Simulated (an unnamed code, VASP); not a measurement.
# BeAuCl3: PBEsol and r²SCAN

The system is a periodic cell of composition BeAuCl3. A relaxation of cell and atoms at the r²SCAN+rVV10 level (10 atoms, 4×4×4 k mesh) needed 4.4 min in the unnamed code, on 4 threads of an Arm Neoverse V2.

Starting cell: 10 atoms, space group P-1, edges of 8.294, 6.839 and 7.365 Å, angles of 81.3°, 123.3° and 128.8°, 25.99 Å³ per atom. Relaxation of cell and atoms, run with the unnamed code. Settings: plane waves to 500 eV with PAW; a 4×4×4 k mesh; no spin polarisation. r²SCAN+rVV10 took 4.4 min on 4 threads of an Arm Neoverse V2. Result: relaxed volume 23.10 Å³/atom, gap 2.84 eV.

The cell is the same as at the start above. Single point with forces and stress, run with VASP 6.6.1. Settings: plane waves to 600 eV with PAW (Au, Be, Cl); a 4×4×4 k mesh; no spin polarisation; PBEsol. Result: gap 2.83 eV, pressure 0.0 GPa, largest force 0.019 eV/Å.

The r²SCAN+rVV10 run was launched with `dft run input.yaml --threads 4 --pin off --max-ram 4608MiB --backend cpu --events-out ev --progress --plain --runs-dir out`.

Times are wall-clock times, each measured once on a shared host, where other jobs can slow it. The unnamed code was a development build of December 2026, and later builds may differ in speed. Gaps are read on the k mesh, which can miss the band edges. Results belong to these settings; their convergence is not shown here.
